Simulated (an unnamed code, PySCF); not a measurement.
# How long does PBE0 take for C3H6Cl2?

C3H6Cl2 has 11 atoms, and is taken here with a charge of −1 and with spin multiplicity 2. A run at the PBE0/def2-TZVPD level (257 basis functions) took 13 s in the unnamed code, on 2 threads of an Arm Neoverse V2.

Neighbour distances: C–Cl 1.81 to 1.83 Å, C–C 1.52 to 1.53 Å, C–H 1.11 Å. Single point, computed with the unnamed code. Settings: def2-TZVPD (257 functions); unrestricted; no search from other starts. PBE0 took 13 s on 2 threads of an Arm Neoverse V2. Result: energy −1037.93040 hartree.

Another geometry was used too. Neighbour distances: C–Cl 1.79 to 1.81 Å, C–C 1.51 to 1.52 Å, C–H 1.10 Å. Single point, run with PySCF 2.14.0 (with in-house routines). Settings: ma-def2-TZVP (223 functions); unrestricted; density fitting; ωB97X-D3(BJ). Result: energy −1038.45660 hartree.

The highest filled level lies above zero in at least one run, where the extra charge is then held only by the finite basis.

The PBE0/def2-TZVPD run was launched with `dft run input.yaml --threads 2 --pin off --max-ram 4350MiB --events-out events.jsonl --progress --plain --runs-dir runs`.

Each time is the wall time of a single run on a shared host, where other jobs can slow it. The times of the unnamed code are those of a development build of December 2026. The results hold for the settings shown, and need not be converged.
